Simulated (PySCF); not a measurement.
CH10Ge2N2 at 3 levels of theory: results, times and hardware

CH10Ge2N2 (SMILES C[NH][GeH2][NH][GeH3]) has 15 atoms, and is taken here as neutral and with spin multiplicity 1. An NMR calculation at the B3LYP/6-311G** level (202 basis functions) needed 39 s in PySCF, on 1 thread of an Arm Neoverse V2.

Neighbour distances include: Ge–N 1.81 to 1.82 Å, C–N 1.45 Å, Ge–H 1.49 to 1.52 Å, N–H 1.01 Å. NMR calculations, run with PySCF 2.14.0 (with in-house routines). Settings: density fitting.

Method    Basis                     Mean C shielding (ppm)  Mean H shielding (ppm)  HOMO–LUMO gap (eV)  Wall time  Hardware                   Notes
B3LYP     6-311G** (202 functions)  153.9                   28.95                   6.46                39 s       1 thread, Arm Neoverse V2  also fields on a grid
PBE0      pcSseg-1 (183 functions)  155.5                   28.62                   7.26                20 s       1 thread, Arm Neoverse V1
mPW1PW91  pcSseg-1 (183 functions)  154.5                   28.68                   7.31                22 s       1 thread, Arm Neoverse V1  also field gradients

No ratio to B3LYP/6-311G** is drawn for PBE0/pcSseg-1 or mPW1PW91/pcSseg-1, since the runs differ in hardware and settings.

Each time is the wall time of a single run on a shared host, where other jobs can slow it. The results hold for the settings shown, and need not be converged.
